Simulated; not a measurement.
# What PBE and HSE06 cost for Ga64As63O

The system is a supercell of composition Ga64As63O with a charge of −1 per cell. A run at the HSE06 level (128 atoms, 1×1×1 k mesh) finished in 61 s, on one NVIDIA H100 GPU and 4 threads of an AMD EPYC 7R13 (Zen 3), building on an earlier run. Every run below took under five minutes.

Cell: 128 atoms, edges of 16.023 Å, angles of 60°, 22.72 Å³ per atom. Single points with forces, run with an electronic-structure code. Settings: no spin polarisation. Hardware for each run: one NVIDIA H100 GPU and 4 threads of an AMD EPYC 7R13 (Zen 3).

| Method | Basis | k mesh | Gap (eV) | Largest force (eV/Å) | Wall time | Notes |
| --- | --- | --- | --- | --- | --- | --- |
| PBE | PAW (an earlier set), 420 eV | 2×2×2 shifted | 0.35 | 0.131 | 69 s | started from an earlier run; also populations and analysis of states |
| r²SCAN | PAW (an earlier set), 500 eV | 2×2×2 shifted | 0.49 | 0.138 | 42 s |  |
| HSE06 | PAW (an earlier set), 420 eV | 1×1×1 | 1.20 | 0.100 | 61 s | started from an earlier run; also populations and analysis of states |

No ratio to PBE is drawn for r²SCAN or HSE06, since the runs differ in settings. At one k point in this cell, the results of HSE06 may be off.

Each time is the wall time of a single run on a host shared with other jobs, which makes it rough. Other jobs may have used the GPU too. The program was a development build of December 2026, and later builds may differ in speed. Gaps lie between the cell's highest filled and lowest empty level on the k mesh. Results belong to these settings; their convergence is not shown here.
